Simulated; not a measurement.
# CH4AlNSi: results and run times by method

CH4AlNSi has 8 atoms, and is taken here as neutral and with spin multiplicity 1. A run at the CCSD(T)/def2-TZVPP level (202 basis functions) needed 63 s, on 2 threads of an Arm Neoverse V1. Every run below took under five minutes.

Neighbour distances include: Si–N 1.71 Å, Si–C 1.64 Å, Al–N 1.79 Å, Al–H 1.58 Å. Single points, computed with an electronic-structure code. Settings: def2-TZVPP (202 functions). Each run used 2 threads of an Arm Neoverse V1.
- PBE-D4: 2.7 s; energy −626.74010 hartree
- r²SCAN-D4: 6.5 s; energy −627.03088 hartree
- B3LYP-D4: 3.3 s; energy −627.19797 hartree
- PBE0-D4: 3.8 s; energy −626.78647 hartree, HOMO–LUMO gap 3.32 eV
- ωB97M-V: 13 s; energy −627.06002 hartree
- CCSD(T) (12 frozen orbitals): 63 s; energy −626.06951 hartree, correlation energy −0.62801 hartree

At the same numerical settings on the same kind of machine, r²SCAN-D4 took about 2.4 times as long as PBE-D4, ωB97M-V about 4.6 times and CCSD(T) about 23 times.

The CCSD(T) run was launched with `dft run in.yaml --threads 2 --pin off --events-out ev --progress --plain --max-ram 4352MiB`.

Times are wall-clock times, each measured once on a host shared with other jobs, which makes it rough. The program was a development build of December 2026, and later builds may differ in speed. Unless noted, its times include a search for a lower state from other starts. The results hold for the settings shown, and need not be converged.
